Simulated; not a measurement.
# C8H21GeN3: results and run times by method

C8H21GeN3 has 33 atoms, and is taken here with a charge of +1 and with spin multiplicity 2. A run at the PBE0-D4/def2-SVP level (291 basis functions) finished in 33 s, on 4 threads of an Arm Neoverse V1.

Neighbour distances include: Ge–N 1.85 Å, Ge–C 1.95 Å, C–N 1.44 to 1.45 Å, C–C 1.35 Å. Single points, computed with an electronic-structure code. Settings: def2-SVP (291 functions); unrestricted; no search from other starts. Hardware for each run: 4 threads of an Arm Neoverse V1.

| Method | Energy (hartree) | Wall time | Notes |
| --- | --- | --- | --- |
| PBE-D4 | −2556.93428 | 15 s | started from an earlier run |
| PBE0-D4 | −2557.03889 | 33 s |  |

No cost ratio is given, since the runs differ in settings.

The PBE0-D4 run was launched with `dft run in.yaml --threads 4 --pin off --events-out ev --progress --plain --max-ram 6963MiB`.

Each time is the wall time of a single run on a host shared with other jobs, which makes it rough. The times of the program are those of a development build of December 2026. Results belong to these settings; their convergence is not shown here.
